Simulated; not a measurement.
Timings for C2H9AlO3Zn: PBE, CCSD(T) and more

C2H9AlO3Zn has 16 atoms, and is taken here as neutral and with spin multiplicity 1. A run at the CCSD(T)/def2-TZVPP level finished in 21 s, on one NVIDIA H100 GPU and 2 threads of an AMD EPYC 7R13 (Zen 3).

Neighbour distances include: Zn–O 2.00 Å, Zn–C 1.95 to 2.19 Å, Al–O 1.70 Å, Zn–H 1.84 Å. The geometry comes from a search for a transition state. Single points, computed with an electronic-structure code. Settings: def2-TZVPP. Each one ran with one NVIDIA H100 GPU and 2 threads of an AMD EPYC 7R13 (Zen 3).

Method     Energy (hartree)  Dipole (D)  Wall time  Notes
PBE-D4     −2328.66714       1.30        3.3 s      also forces
r²SCAN-D4  −2329.22498       1.36        4.0 s      also forces
B3LYP-D4   −2329.51759       1.35        3.6 s      also forces
PBE0-D4    −2328.71681       1.41        3.8 s      also forces
ωB97M-V    −2329.18385       1.46        5.3 s      also forces
B2PLYP     −2328.90116       –           4.1 s
MP2        −2327.58993       –           2.8 s
CCSD(T)    −2327.60136       –           21 s

No ratio to PBE-D4 is drawn for the higher levels, because of different settings or a GPU on a shared host.

Each time is the wall time of a single run on a shared host, where other jobs can slow it. Other jobs may have used the GPU too. The times of the program are those of a development build of December 2026. Unless noted, its times include a search for a lower state from other starts. Results belong to these settings; their convergence is not shown here.
